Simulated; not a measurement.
# The cost of calculations on CGa

CGa has 2 atoms, and is taken here with a charge of +1 and with spin multiplicity 3, which need not be its ground state. A run at the full CI/cc-pVDZ level (41 basis functions) needed 18 s, on 1 thread of an Arm Neoverse V1.

Neighbour distances: Ga–C 1.99 Å. Single points, computed with an electronic-structure code. Each run used 1 thread of an Arm Neoverse V1.

| Method | Basis | Energy (hartree) | Correlation energy (hartree) | Wall time | Notes |
| --- | --- | --- | --- | --- | --- |
| PBE | cc-pVTZ (73 functions) | −1962.15053 | – | 3.6 s | unrestricted |
| r²SCAN | cc-pVTZ (73 functions) | −1962.45546 | – | 14 s | unrestricted |
| HF | cc-pVTZ (73 functions) | −1960.74227 | – | 3.9 s | unrestricted |
| B3LYP | cc-pVTZ (73 functions) | −1962.54314 | – | 4.5 s | unrestricted |
| HSE06 | cc-pVTZ (73 functions) | −1962.18656 | – | 3.1 s | unrestricted |
| ωB97M-V | cc-pVTZ (73 functions) | −1962.37462 | – | 18 s | unrestricted |
| B2PLYP | cc-pVTZ (73 functions) | −1962.04700 | – | 12 s | 15 frozen orbitals; unrestricted |
| MP2 | cc-pVDZ (41 functions) | −1960.76685 | −0.12939 | 2.0 s | no frozen orbitals; restricted open-shell; density fitting |
| RPA@PBE | cc-pVTZ (73 functions) | −1960.96438 | −0.27358 | 6.5 s | 15 frozen orbitals; unrestricted |
| CCSD(T) | cc-pVTZ (73 functions) | −1960.88015 | −0.13788 | 29 s | 15 frozen orbitals; unrestricted |
| CCSDT(Q) | 6-31G (38 functions) | −1960.44644 | −0.07992 | 3.0 s | 15 frozen orbitals; unrestricted; no search from other starts |
| full CI | cc-pVDZ (41 functions) | −1960.78755 | – | 18 s | 15 frozen orbitals; restricted open-shell |

No ratio to PBE/cc-pVTZ is drawn for the higher levels, because of different settings or searches for a lower state. ⟨S²⟩ of the unrestricted determinant reaches 2.65, against 2.00 for a pure spin state. The T1 diagnostic reaches 0.098, so coupled cluster is less dependable here than usual.

The full CI/cc-pVDZ run was launched with `dft run in.yaml --threads 1 --pin off --events-out ev --progress --plain --max-ram 2393MiB`.

Times are wall-clock times, each measured once on a shared host, where other jobs can slow it. The times of the program are those of a development build of December 2026. Unless noted, its times include a search for a lower state from other starts. Results belong to these settings; their convergence is not shown here.
